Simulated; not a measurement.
What PBE and B3LYP cost for C12H14Mn

C12H14Mn has 27 atoms, and is taken here with a charge of +2 and with spin multiplicity 2. A run at the B3LYP-D4/def2-TZVP level (501 basis functions) finished in 9.0 s, on one NVIDIA H100 GPU and 2 threads of an AMD EPYC 7R13 (Zen 3), building on an earlier run. Every run below took under a minute.

Neighbour distances: Mn–C 2.08 to 2.21 Å, C–C 1.44 to 1.49 Å, C–H 1.10 to 1.11 Å. Single points, computed with an electronic-structure code. Settings: def2-TZVP (501 functions); unrestricted; no search from other starts; density fitting. Each one ran with one NVIDIA H100 GPU and 2 threads of an AMD EPYC 7R13 (Zen 3).

Method     Energy (hartree)  Wall time  Notes
LDA        −1609.59426       8.0 s      started from an earlier run
PBE-D4     −1615.42548       8.0 s      started from an earlier run
r²SCAN-D4  −1615.95734       14 s       started from an earlier run
B3LYP-D4   −1616.27718       9.0 s      started from an earlier run
PBE0-D4    −1615.45991       19 s
ωB97M-V    −1615.92545       34 s       started from an earlier run

No ratio to PBE-D4 is drawn for the higher levels, because of different settings or a start from an earlier run. ⟨S²⟩ of the unrestricted determinant reaches 1.81, against 0.75 for a pure spin state.

The B3LYP-D4 run was launched with:
    dft run in.yaml --threads 2 --pin off --events-out ev --progress --plain --max-ram 32768MiB --backend cuda --devices 0, --max-vram 18GiB

Each time is the wall time of a single run on a host shared with other jobs, which makes it rough. Other jobs may have used the GPU too. The times of the program are those of a development build of December 2026. Results belong to these settings; their convergence is not shown here.
